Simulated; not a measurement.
# What PBE and CCSD(T) cost for Si3H8O3

Si3H8O3 (SMILES O[Si](O)([SiH3])O[SiH3]) has 14 atoms, and is taken here as neutral and with spin multiplicity 1. A run at the CCSD(T)/def2-TZVPP level (331 basis functions) needed 15 s, on one NVIDIA H100 GPU and 2 threads of an AMD EPYC 7R13 (Zen 3). Every run below took under a minute.

Neighbour distances: Si–Si 2.34 Å, Si–O 1.63 to 1.64 Å, Si–H 1.48 to 1.49 Å, O–H 0.96 Å. Single points, run with an electronic-structure code. Each one ran with one NVIDIA H100 GPU and 2 threads of an AMD EPYC 7R13 (Zen 3).

| Method | Basis | Energy (hartree) | Correlation energy (hartree) | HOMO–LUMO gap (eV) | Dipole (D) | Wall time | Notes |
| --- | --- | --- | --- | --- | --- | --- | --- |
| PBE-D4 | def2-TZVPP (331 functions) | −1098.59294 | – | 5.92 | 1.60 | 2.7 s | also forces |
| r²SCAN-D4 | def2-TZVPP (331 functions) | −1099.10259 | – | 6.57 | 1.63 | 2.9 s | also forces |
| B3LYP-D4 | def2-TZVPP (331 functions) | −1099.37901 | – | 7.60 | 1.61 | 2.6 s | also forces |
| PBE0-D4 | def2-TZVPP (331 functions) | −1098.68480 | – | 8.01 | – | 1.9 s |  |
| ωB97X-V | def2-TZVPP (331 functions) | −1099.07658 | – | 12.30 | – | 5.5 s |  |
| B2PLYP | def2-TZVPP (331 functions) | −1098.78326 | – | – | – | 4.3 s | 18 frozen orbitals |
| MP2 | def2-QZVPP (621 functions) | −1097.60314 | −1.16822 | – | – | 6.5 s | 18 frozen orbitals |
| CCSD(T) | def2-TZVPP (331 functions) | −1097.56974 | −1.17436 | – | – | 15 s | 18 frozen orbitals |

No ratio to PBE-D4/def2-TZVPP is drawn for the higher levels, because of different settings or a GPU on a shared host.

The CCSD(T)/def2-TZVPP run was launched with `dft run in.yaml --threads 2 --pin off --events-out ev --progress --plain --max-ram 20480MiB --backend cuda --devices 0, --max-vram 18GiB`.

Times are wall-clock times, each measured once on a shared host, where other jobs can slow it. Other jobs may have used the GPU too. The program was a development build of December 2026, and later builds may differ in speed. Unless noted, its times include a search for a lower state from other starts. Results belong to these settings; their convergence is not shown here.
